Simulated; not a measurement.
# How long does CCSD(T) take for C3H2BrClN2?

C3H2BrClN2 (SMILES Clc1[nH]cnc1Br) has 9 atoms, and is taken here as neutral and with spin multiplicity 1. A run at the CCSD(T)/def2-SVP level (130 basis functions) needed 1.7 min, on 2 threads of an AMD EPYC (Zen 3). Every run below took under five minutes.

Neighbour distances include: C–Br 1.88 Å, C–Cl 1.71 Å, C–N 1.32 to 1.38 Å, C–C 1.39 Å. Single points, run with an electronic-structure code. Each one ran with 2 threads of an AMD EPYC (Zen 3).

| Method | Basis | Energy (hartree) | Correlation energy (hartree) | Wall time | Notes |
| --- | --- | --- | --- | --- | --- |
| MP2 | def2-TZVPP (273 functions) | −3256.98527 | −1.33787 | 38 s | 19 frozen orbitals |
| CCSD(T) | def2-SVP (130 functions) | −3256.06405 | −1.14504 | 1.7 min | 19 frozen orbitals |

No cost ratio is given, since the runs differ in settings.

Another geometry was used too. Neighbour distances include: C–Br 1.86 Å, C–Cl 1.70 Å, C–N 1.30 to 1.37 Å, C–C 1.37 Å. Single point, computed with an electronic-structure code. Settings: def2-SVP (130 functions); no search from other starts. r²SCAN-D4 took 6.3 s on 2 threads of an AMD EPYC (Zen 3). Result: energy −3258.59000 hartree, HOMO–LUMO gap 5.09 eV.

The CCSD(T)/def2-SVP run was launched with `dft run input.yaml --threads 2 --pin off --max-ram 5220MiB --events-out events.jsonl --progress --plain --runs-dir runs`.

Times are wall-clock times, each measured once on a host shared with other jobs, which makes it rough. The times of the program are those of a development build of December 2026. Unless noted, its times include a search for a lower state from other starts. Results belong to these settings; their convergence is not shown here.
